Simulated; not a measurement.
# The cost of calculations on Li8Sn

Li8Sn has 9 atoms, and is taken here as neutral and with spin multiplicity 1. A run at the CCSD(T)/def2-TZVPP level (202 basis functions) needed 2.4 min, on 4 threads of an Arm Neoverse V1, building on an earlier run.

Neighbour distances: Li–Sn 2.67 to 2.69 Å, Li–Li 2.85 to 3.19 Å. Single points, computed with an electronic-structure code. Settings: no search from other starts; core potential; started from an earlier run. Each run used 4 threads of an Arm Neoverse V1.

| Method | Basis | Energy (hartree) | Correlation energy (hartree) | HOMO–LUMO gap (eV) | Wall time | Notes |
| --- | --- | --- | --- | --- | --- | --- |
| LDA | def2-TZVP (162 functions) | −273.13040 | – | 1.01 | 1.1 s |  |
| PBE-D4 | def2-TZVP (162 functions) | −274.36212 | – | 1.02 | 2.1 s |  |
| r²SCAN-D4 | def2-TZVP (162 functions) | −274.57868 | – | 1.15 | 4.5 s |  |
| B3LYP-D4 | def2-TZVP (162 functions) | −274.66270 | – | 1.84 | 2.6 s |  |
| HSE06-D4 | def2-TZVP (162 functions) | −274.39438 | – | 1.37 | 2.7 s |  |
| r²SCAN0-D4 | def2-TZVP (162 functions) | −274.54825 | – | 2.07 | 4.9 s |  |
| MP2 | def2-TZVP (162 functions) | −273.68141 | −0.67681 | – | 2.1 s | 4 frozen orbitals |
| RPA@PBE | def2-TZVP (162 functions) | −274.14026 | −1.17337 | – | 5.5 s | 4 frozen orbitals |
| CCSD(T) | def2-TZVPP (202 functions) | −273.76949 | −0.76191 | – | 2.4 min | 4 frozen orbitals |

No ratio to PBE-D4/def2-TZVP is drawn for the higher levels, because of different settings or a start from an earlier run.

The CCSD(T)/def2-TZVPP run was launched with `dft run in.yaml --threads 4 --pin off --events-out ev --progress --plain --max-ram 3916MiB`.

Times are wall-clock times, each measured once on a host shared with other jobs, which makes it rough. The times of the program are those of a development build of December 2026. Results belong to these settings; their convergence is not shown here.
